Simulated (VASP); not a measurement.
Timings for BeY: PBE, r²SCAN and more

The system is a crystal of composition BeY. A run at the r²SCAN level (2 atoms, 12×12×12 k mesh) finished in 2.3 min in VASP, with 1 MPI rank on an Intel Xeon. Every run below took under five minutes.

Cell: 2 atoms, space group Fm-3m, edges of 3.434 Å, angles of 60°, 14.32 Å³ per atom. Single points, computed with VASP 6.6.1. Settings: no spin polarisation. Each run used 1 MPI rank on an Intel Xeon.

Method  Basis                   k mesh    Gap (eV)  Pressure (GPa)  Wall time  Notes
LDA     PAW (Be, Y_sv), 600 eV  6×6×6     none      49.5            6.4 s      also fields on a grid
PBE     PAW (Be, Y_sv), 600 eV  9×9×9     none      54.9            14 s
r²SCAN  PAW (Be, Y_sv), 660 eV  12×12×12  none      60.0            2.3 min

No ratio to PBE is drawn for r²SCAN, since the runs differ in settings. The time of r²SCAN includes a first step with PBE, which took 25 s.

Each step of the r²SCAN run was launched with:
    mpirun -np 1 vasp_std > vasp.out

Times are wall-clock times, each measured once on a host shared with other jobs, which makes it rough. The results hold for the settings shown, and need not be converged.
